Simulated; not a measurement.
# How long does HSE06 take for Be14Zn18O32?

The system is an interface cell of composition Be14Zn18O32. A run at the HSE06 level (64 atoms, 3×4×1 k mesh) took 1.8 min, on one NVIDIA H100 GPU and 4 threads of an AMD EPYC 7R13 (Zen 3). Every run below took under five minutes.

Cell: 64 atoms, edges of 5.215, 3.230 and 39.515 Å, angles of 90°. Single points with forces, populations and analysis of states, computed with an electronic-structure code. Settings: a 3×4×1 k mesh; no spin polarisation. Hardware for each run: one NVIDIA H100 GPU and 4 threads of an AMD EPYC 7R13 (Zen 3).

| Method | Basis | Gap (eV) | Largest force (eV/Å) | Wall time |
| --- | --- | --- | --- | --- |
| r²SCAN | PAW, 500 eV | 1.45 | 0.126 | 10 s |
| HSE06 | PAW, 420 eV | 2.73 | 0.211 | 1.8 min |

No ratio is drawn from the two times, since the runs differ in settings.

The HSE06 run was launched with `dft run in.yaml --threads 4 --pin off --max-ram 42750MiB --runs-dir r --events-out ev --progress --plain --backend cuda --devices 0, --max-vram 37GiB`.

Times are wall-clock times, each measured once on a shared host, where other jobs can slow it. Other jobs may have used the GPU too. The program was a development build of December 2026, and later builds may differ in speed. Gaps lie between the cell's highest filled and lowest empty level on the k mesh. Results belong to these settings; their convergence is not shown here.
